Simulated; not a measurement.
# The cost of calculations on C6H4ClFO

C6H4ClFO (SMILES C#CC1=C(O)C(F)C1Cl) has 13 atoms, and is taken here as neutral and with spin multiplicity 1. A run at the CCSD(T)/def2-SVP level (150 basis functions) took 42 s, on 2 threads of an Intel Xeon Gold 6455B (Sapphire Rapids). Every run below took under a minute.

Neighbour distances include: C–Cl 1.78 Å, C–F 1.35 Å, C–O 1.32 Å, C–C 1.22 to 1.56 Å. Single points, computed with an electronic-structure code. Each run used 2 threads of an Intel Xeon Gold 6455B (Sapphire Rapids).
- MP2 (def2-TZVPP, 346 functions; 13 frozen orbitals): 16 s; energy −864.98777 hartree, correlation energy −1.60066 hartree
- CCSD(T) (def2-SVP, 150 functions; 13 frozen orbitals): 42 s; energy −864.11520 hartree, correlation energy −1.36146 hartree

No cost ratio is given, since the runs differ in settings.

Another geometry was used too. Neighbour distances include: C–Cl 1.78 Å, C–F 1.37 Å, C–O 1.33 Å, C–C 1.20 to 1.55 Å. Single point, computed with an electronic-structure code. Settings: def2-SVP (150 functions); no search from other starts. r²SCAN-D4 took 1.5 s on 2 threads of an Intel Xeon Gold 6455B (Sapphire Rapids). Result: energy −865.49998 hartree, HOMO–LUMO gap 4.34 eV.

The CCSD(T)/def2-SVP run was launched with `dft run input.yaml --threads 2 --pin off --max-ram 5220MiB --events-out events.jsonl --progress --plain --runs-dir runs`.

Each time is the wall time of a single run on a shared host, where other jobs can slow it. The program was a development build of December 2026, and later builds may differ in speed. Unless noted, its times include a search for a lower state from other starts. The results hold for the settings shown, and need not be converged.
